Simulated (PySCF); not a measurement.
# What PBE and PBE0 cost for C6H11ClOSi

C6H11ClOSi (SMILES [SiH3]OC1CC2(Cl)CC1C2) has 20 atoms, and is taken here as neutral and with spin multiplicity 1. An NMR calculation at the PBE0/pcSseg-1 level (222 basis functions) took 1.8 min in PySCF, on 1 thread of an Arm Neoverse N1. Every run below took under five minutes.

Neighbour distances include: C–Cl 1.77 Å, Si–O 1.67 Å, C–O 1.40 Å, C–C 1.53 to 1.55 Å. NMR calculations, computed with PySCF 2.14.0 (with in-house routines). Settings: pcSseg-1 (222 functions); density fitting. Hardware for each run: 1 thread of an Arm Neoverse N1.

| Method | Mean C shielding (ppm) | Mean H shielding (ppm) | HOMO–LUMO gap (eV) | Wall time | Notes |
| --- | --- | --- | --- | --- | --- |
| PBE | 123.3 | 28.27 | 6.14 | 1.7 min |  |
| PBE0 | 130.3 | 28.44 | 8.42 | 1.8 min | also field gradients and fields on a grid |

No cost ratio is given, since the runs differ in settings.

Each time is the wall time of a single run on a shared host, where other jobs can slow it. The results hold for the settings shown, and need not be converged.
